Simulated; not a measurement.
Timings for C5H7BN2: r²SCAN, CCSD(T) and more

C5H7BN2 (SMILES Bc1cnc(C)cn1) has 15 atoms, and is taken here as neutral and with spin multiplicity 1. A run at the CCSD(T)/def2-SVP level (147 basis functions) finished in 75 s, on 2 threads of an Arm Neoverse V2. Every run below took under five minutes.

Neighbour distances include: C–N 1.32 to 1.36 Å, C–C 1.41 to 1.50 Å, B–C 1.55 Å, C–H 1.10 Å. Single points, run with an electronic-structure code. Each run used 2 threads of an Arm Neoverse V2.

Method   Basis                       Energy (hartree)  Correlation energy (hartree)  Wall time  Notes
MP2      def2-TZVPP (346 functions)  −328.37501        −1.28403                      22 s       8 frozen orbitals
CCSD(T)  def2-SVP (147 functions)    −327.87901        −1.15064                      75 s       8 frozen orbitals

No ratio is drawn from the two times, since the runs differ in settings.

Another geometry was used too. Neighbour distances include: C–N 1.31 to 1.35 Å, C–C 1.40 to 1.49 Å, B–C 1.55 Å, C–H 1.08 to 1.09 Å. Single point, computed with an electronic-structure code. Settings: def2-SVP (147 functions); no search from other starts. r²SCAN-D4 took 4.5 s on 2 threads of an Arm Neoverse V2. Result: energy −328.62760 hartree, HOMO–LUMO gap 2.64 eV.

The CCSD(T)/def2-SVP run was launched with:
    dft run input.yaml --threads 2 --pin off --max-ram 5220MiB --events-out events.jsonl --progress --plain --runs-dir runs

Each time is the wall time of a single run on a host shared with other jobs, which makes it rough. The program was a development build of December 2026, and later builds may differ in speed. Unless noted, its times include a search for a lower state from other starts. Results belong to these settings; their convergence is not shown here.
